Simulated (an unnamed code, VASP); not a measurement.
# ScTlP2: PBEsol and r²SCAN

The system is a crystal of composition ScTlP2. A relaxation of cell and atoms at the r²SCAN+rVV10 level (8 atoms, 6×6×2 k mesh) finished in 74 min in VASP, with 1 MPI rank on an Intel Xeon.

Starting cell: 8 atoms, space group P6_3/mmc, edges of 4.091, 4.091 and 13.023 Å, angles of 90°, 90° and 120°, 23.59 Å³ per atom. Relaxation of cell and atoms, run with VASP 6.6.1. Settings: plane waves to 550 eV with PAW (P, Sc_sv, Tl_d); a 6×6×2 k mesh; no spin polarisation. r²SCAN+rVV10 took 74 min with 1 MPI rank on an Intel Xeon. Result: relaxed volume 24.45 Å³/atom, gap 0.59 eV.

The time of r²SCAN+rVV10 includes a first relaxation with PBE, which took 8.3 min.

Starting cell: 8 atoms, space group P1, edges of 4.044, 4.047 and 13.128 Å, angles of 89.6°, 90.9° and 119°, 23.49 Å³ per atom. Relaxation of cell and atoms, computed with the unnamed code. Further output: fields on a grid. Settings: plane waves to 420 eV with PAW; a 6×6×2 k mesh; no spin polarisation; PBEsol. Result: relaxed volume 23.60 Å³/atom, gap 0.37 eV.

Each step of the r²SCAN+rVV10 run was launched with `mpirun -np 1 vasp_std > vasp.out`.

Each time is the wall time of a single run on a host shared with other jobs, which makes it rough. The unnamed code was a development build of December 2026. Gaps are read on the k mesh, which can miss the band edges. The results hold for the settings shown, and need not be converged.
